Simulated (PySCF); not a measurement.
# Timings for C3N3Ra: TPSSh and B3LYP

C3N3Ra has 7 atoms, and is taken here with a charge of −1 and with spin multiplicity 1. A run at the B3LYP level (124 basis functions) finished in 5.5 s in PySCF, on 2 threads of an Arm Neoverse V1, building on an earlier run. Every run below took under ten seconds.

Neighbour distances: Ra–N 2.69 Å, C–N 1.18 Å. Single points with forces, run with PySCF 2.14.0. Settings: Ra CRENBL with ECP78, N def2-SVP, C def2-SVP (124 functions); density fitting; started from an earlier run. Each one ran with 2 threads of an Arm Neoverse V1.
- B3LYP: 5.5 s; energy −302.56294 hartree, HOMO–LUMO gap 5.06 eV
- TPSSh: 7.8 s; energy −302.56297 hartree, HOMO–LUMO gap 4.59 eV

No cost ratio is given, because of a start from an earlier run.

The B3LYP run was launched with `OMP_NUM_THREADS=2 python run.py`.

Times are wall-clock times, each measured once on a shared host, where other jobs can slow it. The results hold for the settings shown, and need not be converged.
